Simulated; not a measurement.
# Timings for SrCaTi2O6: PBEsol and HSE06

The system is a periodic cell of composition SrCaTi2O6. A run at the HSE06 level (40 atoms, 1×1×1 shifted k mesh) needed 37 s, on one NVIDIA H100 GPU and 2 threads of an AMD EPYC 7R13 (Zen 3). Every run below took under five minutes.

Cell: 40 atoms, edges of 7.706 Å, angles of 90°, 11.44 Å³ per atom. Single point with forces, populations and analysis of states, computed with an electronic-structure code. Settings: plane waves to 420 eV with PAW; a 1×1×1 shifted k mesh; no spin polarisation; symmetry off. HSE06 took 37 s on one NVIDIA H100 GPU and 2 threads of an AMD EPYC 7R13 (Zen 3). Result: gap 4.61 eV, largest force 0.177 eV/Å.

Starting cell: 40 atoms, edges of 7.733 Å, angles of 90°, 11.56 Å³ per atom. Relaxation of the atoms and part of the cell, run with an electronic-structure code. Further output: populations and fields on a grid. Settings: plane waves to 420 eV with PAW; a 1×1×1 shifted k mesh; no spin polarisation; symmetry off. PBEsol took 59 s on one NVIDIA H100 GPU and 2 threads of an AMD EPYC 7R13 (Zen 3). Result: relaxed volume 11.44 Å³/atom, gap 2.99 eV.

The HSE06 run was launched with `dft run in.yaml --threads 2 --pin off --max-ram 20900MiB --runs-dir r --events-out ev --progress --plain --backend cuda --devices 0, --max-vram 18GiB`.

Each time is the wall time of a single run on a host shared with other jobs, which makes it rough. Other jobs may have used the GPU too. The times of the program are those of a development build of December 2026. Gaps are read on the k mesh, which can miss the band edges. The 1×1×1 mesh is coarse, and a denser one would cost more. The results hold for the settings shown, and need not be converged.
